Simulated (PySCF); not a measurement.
# The cost of calculations on C6H11O2

C6H11O2 (SMILES CCC(C)CC(=O)[O-]) has 19 atoms, and is taken here with a charge of −1 and with spin multiplicity 1. An NMR calculation at the PBE0/pcSseg-1 level (191 basis functions) needed 32 s in PySCF, on 1 thread of an Intel Xeon Platinum 8488C (Sapphire Rapids). Every run below took under five minutes.

Neighbour distances: C–O 1.24 Å, C–C 1.52 to 1.59 Å, C–H 1.09 to 1.10 Å. NMR calculations with field gradients, run with PySCF 2.14.0 (with in-house routines). Settings: density fitting. Each run used 1 thread of an Intel Xeon Platinum 8488C (Sapphire Rapids).
- revPBE (def2-SVPD, 254 functions; also a triplet excitation): 71 s; mean C shielding 138.0 ppm, mean H shielding 30.66 ppm, HOMO–LUMO gap 2.85 eV
- PBE0 (pcSseg-1, 191 functions): 32 s; mean C shielding 130.5 ppm, mean H shielding 30.60 ppm, HOMO–LUMO gap 5.71 eV

No cost ratio is given, since the runs differ in settings.

Times are wall-clock times, each measured once on a host shared with other jobs, which makes it rough. The results hold for the settings shown, and need not be converged.
